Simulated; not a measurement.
# What PBE and HSE06 cost for NaZn47O48

The system is a supercell of composition NaZn47O48 with a charge of −1 per cell. A run at the HSE06 level (96 atoms, 1×1×1 k mesh) took 14 s, on one NVIDIA H100 GPU and 4 threads of an AMD EPYC 7R13 (Zen 3), building on an earlier run. Every run below took under ten minutes.

Cell: 96 atoms, edges of 11.362, 11.362 and 10.588 Å, angles of 90°, 90° and 120°, 12.33 Å³ per atom. Single points with forces, run with an electronic-structure code. Settings: no spin polarisation. Hardware for each run: one NVIDIA H100 GPU and 4 threads of an AMD EPYC 7R13 (Zen 3).
- PBE (plane waves to 420 eV with PAW (an earlier set); 2×2×2 shifted mesh; started from an earlier run; also populations and analysis of states): 12 s; gap 1.55 eV, largest force 0.016 eV/Å
- r²SCAN (plane waves to 500 eV with PAW (an earlier set); 1×1×1 mesh): 4.5 s; gap 1.19 eV, largest force 0.147 eV/Å
- HSE06 (plane waves to 420 eV with PAW (an earlier set); 1×1×1 mesh; started from an earlier run; also populations and analysis of states): 14 s; gap 2.47 eV, largest force 0.118 eV/Å

No ratio to PBE is drawn for r²SCAN or HSE06, since the runs differ in settings.

Another structure of this composition, at the start: 96 atoms, edges of 9.748, 11.256 and 10.411 Å, angles of 90°, 11.90 Å³ per atom. Relaxation of the atoms, computed with an electronic-structure code. Further output: field gradients. Settings: plane waves to 420 eV with PAW; a 1×1×1 k mesh; no spin polarisation. HSE06 took 9.5 min on 8 threads of an Intel Xeon Platinum 8259CL (Cascade Lake). Result: gap 2.56 eV.

The HSE06 (relaxation) run was launched with `dft run input.yaml --threads 8 --pin off --max-ram 24576MiB --backend cpu --events-out ev --progress --plain --runs-dir out`.

Each time is the wall time of a single run on a shared host, where other jobs can slow it. Other jobs may have used the GPU too. The program was a development build of December 2026, and later builds may differ in speed. Gaps lie between the cell's highest filled and lowest empty level on the k mesh. Results belong to these settings; their convergence is not shown here.
